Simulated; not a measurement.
# Timings for CH7BOS: PBE and BHLYP

CH7BOS has 11 atoms, and is taken here as neutral and with spin multiplicity 1. A geometry optimisation at the BHLYP-D4/6-31G* level (78 basis functions) finished in 61 s, on 1 thread of an Arm Neoverse V1.

Neighbour distances at the start include: B–S 1.87 Å, B–C 1.56 Å, S–H 1.34 Å, O–H 0.96 to 0.98 Å. No bond of normal length joins CH5BS and H2O, which come within 2.60 Å. Geometry optimisation, run with an electronic-structure code. Settings: 6-31G* (78 functions). BHLYP-D4 took 61 s on 1 thread of an Arm Neoverse V1. Result: energy −540.50518 hartree, dipole 3.71 D.

Neighbour distances at the start include: B–S 1.87 Å, B–C 1.57 Å, S–H 1.36 Å, O–H 0.98 to 1.00 Å. No bond of normal length joins CH5BS and H2O, which come within 2.50 Å. Geometry optimisation, run with an electronic-structure code. Settings: 6-31G* (78 functions). PBE-D4 took 33 s on 1 thread of an Arm Neoverse V1. Result: energy −540.22613 hartree, dipole 3.19 D.

The BHLYP-D4 run was launched with `dft run input.yaml --threads 1 --pin off --max-ram 2048MiB --backend cpu --events-out ev --progress --plain --runs-dir out`.

Each time is the wall time of a single run on a shared host, where other jobs can slow it. The times of the program are those of a development build of December 2026. Unless noted, its times include a search for a lower state from other starts. The results hold for the settings shown, and need not be converged.
